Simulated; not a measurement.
# C2H5FSn: results and run times by method

C2H5FSn has 9 atoms, and is taken here as neutral and with spin multiplicity 1. A run at the CCSD(T)/def2-TZVPP level (213 basis functions) finished in 89 s, on 4 threads of an Arm Neoverse V2.

Neighbour distances include: Sn–C 2.56 Å, C–F 1.32 Å, C–C 1.35 Å, Sn–H 1.77 Å. Single points, run with an electronic-structure code. Settings: core potential. Hardware for each run: 4 threads of an Arm Neoverse V2.

| Method | Basis | Energy (hartree) | Correlation energy (hartree) | HOMO–LUMO gap (eV) | Dipole (D) | Wall time | Notes |
| --- | --- | --- | --- | --- | --- | --- | --- |
| BLYP-D4 | def2-TZVPP (213 functions) | −393.29445 | – | 2.87 | – | 1.4 s |  |
| revPBE-D4 | def2-TZVPP (213 functions) | −393.38882 | – | 2.91 | – | 1.3 s |  |
| B97M-V | def2-TZVPP (213 functions) | −393.34433 | – | 3.13 | – | 6.5 s |  |
| r²SCAN-D4 | def2-TZVPP (213 functions) | −393.36793 | – | 3.23 | 2.16 | 3.2 s | also forces |
| HSE06-D4 | def2-TZVPP (213 functions) | −393.18068 | – | 3.81 | – | 1.9 s |  |
| LC-ωPBE | def2-TZVPP (213 functions) | −393.29273 | – | 8.90 | – | 1.7 s |  |
| PBE0-D4 | def2-TZVPP (213 functions) | −393.19145 | – | 4.56 | – | 1.8 s |  |
| PBE-QIDH | def2-TZVPP (213 functions) | −392.95983 | – | – | – | 3.9 s | 7 frozen orbitals |
| MP2 | def2-QZVPP (403 functions) | −392.61859 | −1.16870 | – | – | 12 s | 7 frozen orbitals |
| RPA@PBE | def2-TZVPP (213 functions) | −392.79213 | −1.40936 | – | – | 3.6 s | 7 frozen orbitals |
| CCSD(T) | def2-TZVPP (213 functions) | −392.40497 | −0.96462 | – | – | 89 s | 7 frozen orbitals |

On like hardware and at like settings, PBE-QIDH/def2-TZVPP took about 2.8 times as long as BLYP-D4/def2-TZVPP, RPA@PBE/def2-TZVPP about 2.5 times and CCSD(T)/def2-TZVPP about 63 times. No ratio to BLYP-D4/def2-TZVPP is drawn for r²SCAN-D4/def2-TZVPP or MP2/def2-QZVPP, since the runs differ in settings.

The CCSD(T)/def2-TZVPP run was launched with `dft run in.yaml --threads 4 --pin off --events-out ev --progress --plain --max-ram 10444MiB`.

Times are wall-clock times, each measured once on a shared host, where other jobs can slow it. The program was a development build of December 2026, and later builds may differ in speed. Unless noted, its times include a search for a lower state from other starts. Results belong to these settings; their convergence is not shown here.
